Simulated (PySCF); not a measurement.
What WP04 and PBE0 cost for C4H11NOSi2

C4H11NOSi2 (SMILES CN=C[SiH]1CC[SiH2]O1) has 19 atoms, and is taken here as neutral and with spin multiplicity 1. An NMR calculation at the PBE0/pcSseg-1 level (205 basis functions) took 65 s in PySCF, on 1 thread of an Arm Neoverse N1. Every run below took under five minutes.

Neighbour distances include: Si–O 1.68 Å, Si–C 1.88 to 1.90 Å, C–N 1.27 to 1.43 Å, C–C 1.54 Å. NMR calculations, run with PySCF 2.14.0 (with in-house routines). Settings: pcSseg-1 (205 functions); density fitting. Each one ran with 1 thread of an Arm Neoverse N1.

Method  Mean C shielding (ppm)  Mean H shielding (ppm)  HOMO–LUMO gap (eV)  Wall time  Notes
PBE0    119.3                   27.69                   6.36                65 s       continuum solvent, methanol
WP04    107.1                   28.42                   5.33                61 s

No cost ratio is given, since the runs differ in settings.

Times are wall-clock times, each measured once on a host shared with other jobs, which makes it rough. The results hold for the settings shown, and need not be converged.
